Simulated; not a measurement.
CBGe at 12 levels of theory: results, times and hardware

CBGe has 3 atoms, and is taken here with a charge of +1 and with spin multiplicity 5, which need not be its ground state. A run at the CCSDT(Q)/cc-pVDZ level (55 basis functions) finished in 30 s, on 1 thread of an Arm Neoverse V2. Every run below took under a minute.

Neighbour distances: Ge–C 1.90 Å, B–C 1.40 Å. Single points, computed with an electronic-structure code.

Method           Basis                       Energy (hartree)  Correlation energy (hartree)  Wall time  Hardware                                            Notes
PBE              cc-pVDZ (55 functions)      −2138.93554       –                             7.5 s      1 thread, Arm Neoverse V2                           unrestricted
r²SCAN           cc-pVDZ (55 functions)      −2139.29383       –                             19 s       1 thread, Arm Neoverse V2                           unrestricted; also forces
HF               cc-pVDZ (55 functions)      −2137.40902       –                             3.9 s      1 thread, Arm Neoverse V2                           unrestricted
B3LYP            cc-pVDZ (55 functions)      −2139.38810       –                             4.5 s      1 thread, Arm Neoverse V2                           unrestricted
HSE06            cc-pVDZ (55 functions)      −2138.99436       –                             8.5 s      1 thread, Arm Neoverse V2                           unrestricted
ωB97X-V          cc-pVDZ (55 functions)      −2139.11523       –                             23 s       1 thread, Arm Neoverse V2                           unrestricted
B2PLYP           cc-pVDZ (55 functions)      −2138.85625       –                             8.5 s      1 thread, Arm Neoverse V2                           16 frozen orbitals; unrestricted
MP2              def2-SVP (60 functions)     −2137.27345       −0.16181                      8.0 s      1 thread, Arm Neoverse V2                           16 frozen orbitals; restricted open-shell
RPA@PBE          cc-pVDZ (55 functions)      −2137.71161       −0.33297                      10 s       1 thread, Arm Neoverse V2                           16 frozen orbitals; unrestricted
MRCISD+Q(10,11)  cc-pVDZ (55 functions)      −2137.60801       –                             53 s       1 thread, Arm Neoverse V2                           frozen core; restricted open-shell
CCSD(T)          cc-pVDZ (55 functions)      −2137.60636       −0.19734                      16 s       1 thread, Arm Neoverse V2                           16 frozen orbitals; unrestricted; also forces
CCSD(T)          def2-TZVPP (110 functions)  −2137.69102       −0.24273                      24 s       1 × NVIDIA H100 + 2 threads, AMD EPYC 7R13 (Zen 3)  16 frozen orbitals; restricted open-shell
CCSDT(Q)         cc-pVDZ (55 functions)      −2137.60849       −0.19947                      30 s       1 thread, Arm Neoverse V2                           16 frozen orbitals; unrestricted

No ratio to PBE/cc-pVDZ is drawn for the higher levels, because of different hardware or settings or searches for a lower state. CCSDT(Q)/cc-pVDZ lies 2.13 millihartree below CCSD(T)/cc-pVDZ.

The CCSDT(Q)/cc-pVDZ run was launched with:
    dft run in.yaml --threads 1 --pin off --events-out ev --progress --plain --max-ram 2393MiB

Each time is the wall time of a single run on a shared host, where other jobs can slow it. Other jobs may have used the GPU too. The times of the program are those of a development build of December 2026. Unless noted, its times include a search for a lower state from other starts. The results hold for the settings shown, and need not be converged.
